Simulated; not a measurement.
# C7H14O2 at 10 levels of theory: results, times and hardware

C7H14O2 (SMILES CCOC(=O)C(C)CC) has 23 atoms, and is taken here as neutral and with spin multiplicity 1. A run at the CCSD(T)/def2-TZVPP level (475 basis functions) finished in 51 s, on one NVIDIA H100 GPU and 5 threads of an AMD EPYC 7R13 (Zen 3).

Neighbour distances: C–O 1.20 to 1.43 Å, C–C 1.50 to 1.53 Å, C–H 1.09 to 1.10 Å. Single points, run with an electronic-structure code. Each run used one NVIDIA H100 GPU and 5 threads of an AMD EPYC 7R13 (Zen 3).

| Method | Basis | Energy (hartree) | Correlation energy (hartree) | HOMO–LUMO gap (eV) | Dipole (D) | Wall time | Notes |
| --- | --- | --- | --- | --- | --- | --- | --- |
| BLYP-D4 | def2-TZVPP (475 functions) | −425.67079 | – | 5.38 | – | 17 s |  |
| revPBE-D4 | def2-TZVPP (475 functions) | −425.73570 | – | 5.38 | – | 15 s |  |
| B97M-V | def2-TZVPP (475 functions) | −425.78039 | – | 6.19 | – | 13 s |  |
| r²SCAN-D4 | def2-TZVPP (475 functions) | −425.57550 | – | 5.93 | 2.14 | 17 s | also forces |
| HSE06-D4 | def2-TZVPP (475 functions) | −425.30560 | – | 7.34 | – | 12 s |  |
| LC-ωPBE | def2-TZVPP (475 functions) | −425.55653 | – | 13.39 | – | 17 s |  |
| PBE0-D4 | def2-TZVPP (475 functions) | −425.33066 | – | 8.14 | – | 9.0 s |  |
| B2PLYP | def2-TZVPP (475 functions) | −425.45472 | – | – | – | 24 s | 9 frozen orbitals |
| MP2 | def2-QZVPP (933 functions) | −424.94501 | −1.77962 | – | – | 23 s | 9 frozen orbitals |
| CCSD(T) | def2-TZVPP (475 functions) | −424.95169 | −1.80568 | – | – | 51 s | 9 frozen orbitals |

No ratio to BLYP-D4/def2-TZVPP is drawn for the higher levels, because of different settings or a GPU on a shared host. A busy host probably lengthened these runs.

The CCSD(T)/def2-TZVPP run was launched with `dft run in.yaml --threads 5 --pin off --events-out ev --progress --plain --max-ram 66560MiB --backend cuda --devices 0, --max-vram 37GiB`.

Times are wall-clock times, each measured once on a shared host, where other jobs can slow it. Other jobs may have used the GPU too. The program was a development build of December 2026, and later builds may differ in speed. Unless noted, its times include a search for a lower state from other starts. Results belong to these settings; their convergence is not shown here.
